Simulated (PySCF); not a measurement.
# PbH3S3 at 4 levels of theory: results, times and hardware

PbH3S3 has 7 atoms, and is taken here with a charge of −1 and with spin multiplicity 1. A run at the TPSSh level (95 basis functions) took 6.4 s in PySCF, on 2 threads of an Arm Neoverse V1, building on an earlier run. Every run below took under ten seconds.

Neighbour distances: Pb–S 2.70 Å, S–H 1.37 Å. Single points with forces, computed with PySCF 2.14.0. Settings: Pb def2-SVP with ECP60, S def2-SVP, H def2-SVP (95 functions); density fitting; started from an earlier run. Each one ran with 2 threads of an Arm Neoverse V1.

| Method | Energy (hartree) | HOMO–LUMO gap (eV) | Wall time |
| --- | --- | --- | --- |
| BLYP | −1388.98953 | 3.56 | 4.4 s |
| TPSS | −1389.05886 | 3.84 | 6.5 s |
| HF | −1385.93035 | 10.34 | 2.0 s |
| TPSSh | −1389.03685 | 4.51 | 6.4 s |

No ratio to BLYP is drawn for TPSS or TPSSh, because of a start from an earlier run.

The TPSSh run was launched with `OMP_NUM_THREADS=2 python run.py`.

Each time is the wall time of a single run on a host shared with other jobs, which makes it rough. The results hold for the settings shown, and need not be converged.
